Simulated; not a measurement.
# What PBE and B2PLYP cost for Mo2

Mo2 has 2 atoms, and is taken here as neutral and with spin multiplicity 9, which need not be its ground state. A run at the B2PLYP/def2-QZVPP level (162 basis functions) took 18 s, on one NVIDIA H100 GPU and 2 threads of an AMD EPYC 7R13 (Zen 3). Every run below took under five minutes.

Neighbour distances: Mo–Mo 2.16 Å. Single points, computed with an electronic-structure code. Settings: unrestricted; core potential.

| Method | Basis | Energy (hartree) | Correlation energy (hartree) | Dipole (D) | Wall time | Hardware | Notes |
| --- | --- | --- | --- | --- | --- | --- | --- |
| PBE | def2-SVP (62 functions) | −136.17351 | – | – | 23 s | 1 thread, AMD EPYC 7R13 (Zen 3) |  |
| r²SCAN | def2-SVP (62 functions) | −136.19993 | – | 0.16 | 1.7 min | 1 thread, AMD EPYC 7R13 (Zen 3) | also forces |
| HF | def2-SVP (62 functions) | −134.86387 | – | – | 16 s | 1 thread, AMD EPYC 7R13 (Zen 3) |  |
| B3LYP | def2-SVP (62 functions) | −136.15335 | – | – | 23 s | 1 thread, AMD EPYC 7R13 (Zen 3) |  |
| BHLYP | def2-SVP (62 functions) | −135.87435 | – | – | 16 s | 1 thread, AMD EPYC 7R13 (Zen 3) |  |
| PBE0 | def2-SVP (62 functions) | −136.09646 | – | 0.26 | 16 s | 1 thread, AMD EPYC 7R13 (Zen 3) | also forces |
| B2PLYP | def2-SVP (62 functions) | −135.73330 | – | – | 30 s | 1 thread, AMD EPYC 7R13 (Zen 3) | 8 frozen orbitals |
| B2PLYP | def2-QZVPP (162 functions) | −135.81598 | – | – | 18 s | 1 × NVIDIA H100 + 2 threads, AMD EPYC 7R13 (Zen 3) | 8 frozen orbitals |
| RPA@PBE | def2-SVP (62 functions) | −135.23281 | −0.41490 | – | 34 s | 1 thread, AMD EPYC 7R13 (Zen 3) | 8 frozen orbitals |

No ratio to PBE/def2-SVP is drawn for the higher levels, because of different hardware or settings or searches for a lower state. ⟨S²⟩ of the unrestricted determinant reaches 20.91, against 20.00 for a pure spin state. A busy host probably lengthened the run of B2PLYP/def2-QZVPP.

The B2PLYP/def2-QZVPP run was launched with `dft run in.yaml --threads 2 --pin off --events-out ev --progress --plain --max-ram 15360MiB --backend cuda --devices 0, --max-vram 18GiB`.

Each time is the wall time of a single run on a host shared with other jobs, which makes it rough. Other jobs may have used the GPU too. The program was a development build of December 2026, and later builds may differ in speed. Unless noted, its times include a search for a lower state from other starts. Results belong to these settings; their convergence is not shown here.
